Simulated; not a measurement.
# Timings for C6H6ClF: HF and r²SCAN

C6H6ClF (SMILES FC1(Cl)C2CC3C2C31) has 14 atoms, and is taken here as neutral and with spin multiplicity 1. A run at the r²SCAN-D4/def2-SVP level (146 basis functions) took 1.8 s, on 4 threads of an Arm Neoverse V2. Every run below took under ten seconds.

Neighbour distances: C–Cl 1.78 Å, C–F 1.37 Å, C–C 1.50 to 1.56 Å, C–H 1.07 to 1.09 Å. Single points, run with an electronic-structure code. Hardware for each run: 4 threads of an Arm Neoverse V2.
- r²SCAN-D4 (def2-SVP, 146 functions; no search from other starts): 1.8 s; energy −791.60270 hartree
- HF (STO-3G, 50 functions): 0.18 s; energy −780.46985 hartree

No cost ratio is given, since the runs differ in settings.

The r²SCAN-D4/def2-SVP run was launched with `dft run input.yaml --threads 4 --pin off --max-ram 7830MiB --events-out events.jsonl --progress --plain --runs-dir runs`.

Times are wall-clock times, each measured once on a host shared with other jobs, which makes it rough. The times of the program are those of a development build of December 2026. Unless noted, its times include a search for a lower state from other starts. The results hold for the settings shown, and need not be converged.
